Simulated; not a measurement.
# The cost of calculations on Li16

Li16 has 16 atoms, and is taken here with a charge of +1 and with spin multiplicity 2. A run at the CCSD(T)/def2-SVP level (144 basis functions) needed 9.9 min, on 4 threads of an Arm Neoverse V1, building on an earlier run.

Neighbour distances: Li–Li 2.73 to 3.20 Å. Single points, computed with an electronic-structure code. Settings: unrestricted; no search from other starts. Hardware for each run: 4 threads of an Arm Neoverse V1.

| Method | Basis | Energy (hartree) | Correlation energy (hartree) | Wall time | Notes |
| --- | --- | --- | --- | --- | --- |
| LDA | def2-TZVP (224 functions) | −118.07082 | – | 4.0 s | started from an earlier run |
| revPBE | def2-TZVP (224 functions) | −120.24778 | – | 9.0 s | started from an earlier run |
| r²SCAN | def2-TZVP (224 functions) | −120.15580 | – | 49 s | started from an earlier run |
| HF | STO-3G (80 functions) | −117.34856 | – | 1.2 s |  |
| LC-ωPBE | def2-TZVP (224 functions) | −119.99345 | – | 66 s | started from an earlier run |
| PBE0 | def2-TZVP (224 functions) | −119.95124 | – | 18 s | started from an earlier run |
| MP2 | def2-TZVP (224 functions) | −119.73743 | −0.67184 | 10 s | no frozen orbitals; started from an earlier run |
| CCSD(T) | def2-SVP (144 functions) | −119.29031 | −0.33424 | 9.9 min | no frozen orbitals; started from an earlier run |

No ratio to LDA/def2-TZVP is drawn for the higher levels, because of different settings or a start from an earlier run. ⟨S²⟩ of the unrestricted determinant reaches 3.14, against 0.75 for a pure spin state. The T1 diagnostic reaches 0.079, so coupled cluster is less dependable here than usual.

The CCSD(T)/def2-SVP run was launched with `dft run in.yaml --threads 4 --pin off --events-out ev --progress --plain --max-ram 4787MiB`.

Times are wall-clock times, each measured once on a host shared with other jobs, which makes it rough. The program was a development build of December 2026, and later builds may differ in speed. The results hold for the settings shown, and need not be converged.
